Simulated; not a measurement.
Timings for CH9AlBNSi: PBE, CCSD(T) and more

CH9AlBNSi has 14 atoms, and is taken here as neutral and with spin multiplicity 1. A run at the CCSD(T)/def2-TZVPP level (303 basis functions) took 14 min, on 4 threads of an Arm Neoverse V1.

Neighbour distances include: Al–Si 2.70 Å, Al–N 1.77 Å, B–Si 1.86 Å, Al–C 1.95 Å. Single points, run with an electronic-structure code. Hardware for each run: 4 threads of an Arm Neoverse V1.

Method     Basis                       Energy (hartree)  Correlation energy (hartree)  HOMO–LUMO gap (eV)  Dipole (D)  Wall time  Notes
PBE-D4     def2-TZVPP (303 functions)  −654.67435        –                             3.22                1.34        3.7 s      also forces
r²SCAN-D4  def2-TZVPP (303 functions)  −655.00189        –                             3.54                1.28        7.0 s      also forces
B3LYP-D4   def2-TZVPP (303 functions)  −655.20043        –                             4.59                1.19        7.5 s      also forces
PBE0-D4    def2-TZVPP (303 functions)  −654.74449        –                             4.92                –           4.6 s
ωB97X-V    def2-TZVPP (303 functions)  −655.00229        –                             9.03                –           12 s
B2PLYP     def2-TZVPP (303 functions)  −654.77069        –                             –                   –           8.5 s      13 frozen orbitals
MP2        def2-QZVPP (581 functions)  −653.95022        −0.77235                      –                   –           35 s       13 frozen orbitals
CCSD(T)    def2-TZVPP (303 functions)  −653.97239        −0.81656                      –                   –           14 min     13 frozen orbitals

With matching settings and hardware, r²SCAN-D4/def2-TZVPP took about 1.9 times as long as PBE-D4/def2-TZVPP, and B3LYP-D4/def2-TZVPP about 2.1 times. No ratio to PBE-D4/def2-TZVPP is drawn for the other higher levels, since the runs differ in settings.

The CCSD(T)/def2-TZVPP run was launched with:
    dft run in.yaml --threads 4 --pin off --events-out ev --progress --plain --max-ram 10444MiB

Each time is the wall time of a single run on a shared host, where other jobs can slow it. The program was a development build of December 2026, and later builds may differ in speed. Unless noted, its times include a search for a lower state from other starts. Results belong to these settings; their convergence is not shown here.
